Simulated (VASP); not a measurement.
# How long does r²SCAN take for Rb7Cl8?

The system is a supercell of composition Rb7Cl8. A run at the r²SCAN level (15 atoms, 1×1×1 k mesh) took 4.2 min in VASP, with 1 MPI rank on an Intel Xeon Platinum 8488C (Sapphire Rapids). Every run below took under five minutes.

Cell: 15 atoms, edges of 9.493 Å, angles of 60°, 40.33 Å³ per atom. Single point with forces and stress, computed with VASP 6.6.1. Settings: plane waves to 400 eV with PAW (Cl, Rb_sv); a 1×1×1 k mesh; no spin polarisation. PBE took 57 s with 1 MPI rank on an Intel Xeon. Result: no gap, pressure 0.7 GPa, largest force 1.388 eV/Å.

The forces show that the atoms are well away from equilibrium.

Another structure of this composition: 15 atoms, edges of 9.397 Å, angles of 60°, 39.12 Å³ per atom. Single point with forces and stress, computed with VASP 6.6.1. Settings: plane waves to 440 eV with PAW (Cl, Rb_sv); a 1×1×1 k mesh; no spin polarisation. r²SCAN took 4.2 min with 1 MPI rank on an Intel Xeon Platinum 8488C (Sapphire Rapids). Result: no gap, pressure 0.8 GPa, largest force 0.850 eV/Å.

The forces show that the atoms are well away from equilibrium. The time of r²SCAN includes a first step with PBE, which took 80 s.

Each step of the r²SCAN run was launched with `mpirun -np 1 vasp_gam > vasp.out`.

Each time is the wall time of a single run on a host shared with other jobs, which makes it rough. The 1×1×1 mesh is coarse, and a denser one would cost more. Results belong to these settings; their convergence is not shown here.
